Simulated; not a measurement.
# What PBE and r²SCAN cost for PtPd4

The system is a crystal of composition PtPd4. A run at the r²SCAN level (5 atoms, 10×10×10 k mesh) needed 32 s, on 1 thread of an Intel Xeon Platinum 8488C (Sapphire Rapids). Every run below took under five minutes.

Cell: 5 atoms, space group I4/mmm, edges of 4.989 Å, angles of 98.8°, 98.8° and 134°, 16.45 Å³ per atom. Single points with forces and stress, run with an electronic-structure code. Settings: a 10×10×10 k mesh; no spin polarisation. Each one ran with 1 thread of an Intel Xeon Platinum 8488C (Sapphire Rapids).
- PBE (plane waves to 420 eV with PAW; also bands on a path, DOS, Bader charges, populations and fields on a grid): 68 s; no gap, pressure 0.0 GPa, largest force 0.000 eV/Å
- r²SCAN (plane waves to 500 eV with PAW): 32 s; no gap, pressure −4.3 GPa, largest force 0.050 eV/Å

No ratio is drawn from the two times, since the runs differ in settings.

The r²SCAN run was launched with `dft run input.yaml --threads 1 --pin off --max-ram 2560MiB --backend cpu --events-out ev --progress --plain --runs-dir out`.

Times are wall-clock times, each measured once on a host shared with other jobs, which makes it rough. The program was a development build of December 2026, and later builds may differ in speed. The results hold for the settings shown, and need not be converged.
